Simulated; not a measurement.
# C3H10BOP: results and run times by method

C3H10BOP (SMILES CCB(P)OC) has 16 atoms, and is taken here as neutral and with spin multiplicity 1. A run at the CCSD(T)/def2-SVP level (138 basis functions) took 21 s, on 4 threads of an Arm Neoverse V1.

Neighbour distances include: B–P 1.95 Å, C–O 1.41 Å, B–O 1.35 Å, C–C 1.54 Å. Single points, run with an electronic-structure code. Each run used 4 threads of an Arm Neoverse V1.

| Method | Basis | Energy (hartree) | Correlation energy (hartree) | Wall time | Notes |
| --- | --- | --- | --- | --- | --- |
| MP2 | def2-TZVPP (337 functions) | −560.87206 | −1.02088 | 7.8 s | 10 frozen orbitals |
| CCSD(T) | def2-SVP (138 functions) | −560.41364 | −0.92571 | 21 s | 10 frozen orbitals |

No ratio is drawn from the two times, since the runs differ in settings.

Another geometry was used too. Neighbour distances include: B–P 1.95 Å, C–O 1.41 Å, B–O 1.32 Å, C–C 1.53 Å. Single point, computed with an electronic-structure code. Settings: def2-SVP (138 functions); no search from other starts. r²SCAN-D4 took 1.8 s on 4 threads of an Arm Neoverse V1. Result: energy −561.37677 hartree.

The CCSD(T)/def2-SVP run was launched with `dft run input.yaml --threads 4 --pin off --max-ram 7830MiB --events-out events.jsonl --progress --plain --runs-dir runs`.

Times are wall-clock times, each measured once on a shared host, where other jobs can slow it. The program was a development build of December 2026, and later builds may differ in speed. Unless noted, its times include a search for a lower state from other starts. The results hold for the settings shown, and need not be converged.
